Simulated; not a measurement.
# The cost of calculations on C2H5ClO2Si

C2H5ClO2Si has 11 atoms, and is taken here with a charge of +1 and with spin multiplicity 2. A run at the MP2/ANO-RCC-VTZP level (258 basis functions) needed 99 s, on 4 threads of an Arm Neoverse V1.

Neighbour distances include: C–Cl 1.81 Å, Si–O 1.67 Å, C–O 1.19 to 1.36 Å, C–C 1.52 Å. Single point with forces, computed with an electronic-structure code. Settings: cc-pVTZ (258 functions); unrestricted. B2GP-PLYP (14 frozen orbitals) took 42 s on 4 threads of an Arm Neoverse V1. Result: energy −978.55807 hartree.

Another geometry was used too. Neighbour distances include: C–Cl 1.77 Å, Si–O 1.80 Å, C–O 1.19 to 1.23 Å, C–C 1.65 Å. The geometry need not be a minimum. Single point, computed with an electronic-structure code. Settings: ANO-RCC-VTZP (258 functions); unrestricted. MP2 (14 frozen orbitals) took 99 s on 4 threads of an Arm Neoverse V1. Result: energy −979.76008 hartree, correlation energy −1.04816 hartree.

The MP2/ANO-RCC-VTZP run was launched with `dft run in.yaml --threads 4 --pin off --events-out ev --progress --plain --max-ram 10444MiB`.

Times are wall-clock times, each measured once on a host shared with other jobs, which makes it rough. The program was a development build of December 2026, and later builds may differ in speed. Unless noted, its times include a search for a lower state from other starts. Results belong to these settings; their convergence is not shown here.
